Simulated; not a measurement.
# The cost of calculations on Ga36N36H2O

The system is a slab of composition Ga36N36H2O. A run at the HSE06-D3(BJ) level (75 atoms, 1×1×1 k mesh) finished in 5.0 min, on 8 threads of an Arm Neoverse V1. Every run below took under ten minutes.

Cell: 75 atoms, edges of 9.567, 10.370 and 21.944 Å, angles of 90°. Single points, run with an electronic-structure code. Settings: a 1×1×1 k mesh; no spin polarisation.

| Method | Basis | Gap (eV) | Largest force (eV/Å) | Wall time | Hardware | Notes |
| --- | --- | --- | --- | --- | --- | --- |
| PBE | PAW, 420 eV | 0.71 | 2.424 | 14 s | 8 threads, Arm Neoverse V1 | also forces |
| PBEsol | PAW, 420 eV | 0.71 | 2.680 | 14 s | 8 threads, Arm Neoverse V1 | also forces |
| r²SCAN | PAW, 500 eV | 0.99 | 2.848 | 52 s | 8 threads, Arm Neoverse V1 | also forces |
| HSE06-D3(BJ) | PAW, 420 eV | 1.78 | – | 5.0 min | 8 threads, Arm Neoverse V1 |  |
| HSE06-D3(BJ) | PAW, 420 eV | 1.78 | – | 21 s | 1 × NVIDIA H100 + 4 threads, AMD EPYC 7R13 (Zen 3) |  |

No ratio to PBE is drawn for r²SCAN, HSE06-D3(BJ) (CPU) or HSE06-D3(BJ) (GPU), since the runs differ in hardware or settings. From PBE to HSE06-D3(BJ) (CPU) the gap goes from 0.71 to 1.78 eV. The forces show that the atoms are well away from equilibrium.

The HSE06-D3(BJ) (CPU) run was launched with `dft run input.yaml --threads 8 --pin off --max-ram 15360MiB --backend cpu --events-out ev --progress --plain --runs-dir out`.

Times are wall-clock times, each measured once on a shared host, where other jobs can slow it. Other jobs may have used the GPU too. The program was a development build of December 2026, and later builds may differ in speed. Gaps lie between the cell's highest filled and lowest empty level on the k mesh. The results hold for the settings shown, and need not be converged.
